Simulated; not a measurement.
# How long does CCSD(T) take for CCaFP?

CCaFP (SMILES [F][Ca][C]#P) has 4 atoms, and is taken here as neutral and with spin multiplicity 1. A run at the CCSD(T)/def2-TZVPP level (140 basis functions) took 18 s, on 1 thread of an Arm Neoverse V1. Every run below took under a minute.

Neighbour distances: Ca–F 1.96 Å, Ca–C 2.36 Å, C–P 1.57 Å. Single points, computed with an electronic-structure code. Each one ran with 1 thread of an Arm Neoverse V1.
- PBE0 (def2-TZVPD, 156 functions; also forces): 6.9 s; energy −1156.54071 hartree, HOMO–LUMO gap 5.16 eV, dipole 3.85 D
- CCSD(T) (def2-TZVPP, 140 functions; 12 frozen orbitals): 18 s; energy −1155.71006 hartree, correlation energy −0.80623 hartree

No ratio is drawn from the two times, since the runs differ in settings.

Another geometry was used too. Neighbour distances: Ca–F 1.86 Å, Ca–C 2.21 Å, C–P 1.56 Å. Single point, computed with an electronic-structure code. Settings: def2-SVP (70 functions); no search from other starts. r²SCAN-D4 took 2.4 s on 1 thread of an Arm Neoverse V1. Result: energy −1156.49055 hartree.

The CCSD(T)/def2-TZVPP run was launched with `dft run input.yaml --threads 1 --pin off --max-ram 2610MiB --events-out events.jsonl --progress --plain --runs-dir runs`.

Each time is the wall time of a single run on a host shared with other jobs, which makes it rough. The program was a development build of December 2026, and later builds may differ in speed. Unless noted, its times include a search for a lower state from other starts. The results hold for the settings shown, and need not be converged.
